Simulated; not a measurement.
# Timings for CH6AlLiOSi: HF and r²SCAN

CH6AlLiOSi has 11 atoms, and is taken here as neutral and with spin multiplicity 1. A run at the r²SCAN-D4/def2-SVP level (103 basis functions) needed 1.7 s, on 2 threads of an Intel Xeon Platinum 8375C (Ice Lake).

Neighbour distances include: Al–Si 2.56 Å, Si–O 1.67 Å, Al–O 1.85 Å, Si–C 1.91 Å. Single points, computed with an electronic-structure code. Each run used 2 threads of an Intel Xeon Platinum 8375C (Ice Lake).

| Method | Basis | Energy (hartree) | Wall time | Notes |
| --- | --- | --- | --- | --- |
| r²SCAN-D4 | def2-SVP (103 functions) | −656.12250 | 1.7 s | no search from other starts |
| HF | STO-3G (39 functions) | −646.81519 | 0.20 s |  |

No cost ratio is given, since the runs differ in settings.

The r²SCAN-D4/def2-SVP run was launched with `dft run input.yaml --threads 2 --pin off --max-ram 4350MiB --events-out events.jsonl --progress --plain --runs-dir runs`.

Each time is the wall time of a single run on a shared host, where other jobs can slow it. The program was a development build of December 2026, and later builds may differ in speed. Unless noted, its times include a search for a lower state from other starts. The results hold for the settings shown, and need not be converged.
